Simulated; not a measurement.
# Zn4Se3S: results and run times by method

The system is a crystal of composition Zn4Se3S. A run at the r²SCAN level (8 atoms, 6×6×6 k mesh) needed 30 s, on 2 threads of an Arm Neoverse V1.

Cell: 8 atoms, space group P-43m, edges of 5.596 Å, angles of 90°, 21.90 Å³ per atom. Single points with forces, stress and bands on a path, run with an electronic-structure code. Settings: a 6×6×6 k mesh; no spin polarisation. Hardware for each run: 2 threads of an Arm Neoverse V1.

| Method | Basis | Gap (eV) | Pressure (GPa) | Largest force (eV/Å) | Wall time |
| --- | --- | --- | --- | --- | --- |
| PBE | PAW, 420 eV | 1.45 | 2.2 | 0.026 | 15 s |
| r²SCAN | PAW, 500 eV | 2.02 | 0.0 | 0.007 | 30 s |

No cost ratio is given, since the runs differ in settings.

The r²SCAN run was launched with `dft run input.yaml --threads 2 --pin off --max-ram 3686MiB --backend cpu --events-out ev --progress --plain --runs-dir out`.

Times are wall-clock times, each measured once on a shared host, where other jobs can slow it. The times of the program are those of a development build of December 2026. Gaps are read on the k mesh, which can miss the band edges. Results belong to these settings; their convergence is not shown here.
